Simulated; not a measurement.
# How long does PBE0 take for Ge3Te4?

Ge3Te4 has 7 atoms, and is taken here with a charge of +1 and with spin multiplicity 2. A run at the PBE0-D4/def2-SVP level (200 basis functions) finished in 45 s, on 4 threads of an Arm Neoverse V2. Every run below took under a minute.

Neighbour distances: Te–Te 2.73 Å, Ge–Te 2.57 to 2.84 Å, Ge–Ge 2.71 Å. Single points, run with an electronic-structure code. Settings: def2-SVP (200 functions); unrestricted; no search from other starts; core potential. Hardware for each run: 4 threads of an Arm Neoverse V2.
- BLYP-D4 (started from an earlier run): 18 s; energy −7302.29670 hartree
- PBE-D4 (started from an earlier run): 19 s; energy −7301.34604 hartree
- PBE0-D4: 45 s; energy −7301.53697 hartree

No ratio to PBE-D4 is drawn for PBE0-D4, since the runs differ in settings.

The PBE0-D4 run was launched with `dft run in.yaml --threads 4 --pin off --events-out ev --progress --plain --max-ram 4787MiB`.

Times are wall-clock times, each measured once on a host shared with other jobs, which makes it rough. The times of the program are those of a development build of December 2026. Results belong to these settings; their convergence is not shown here.
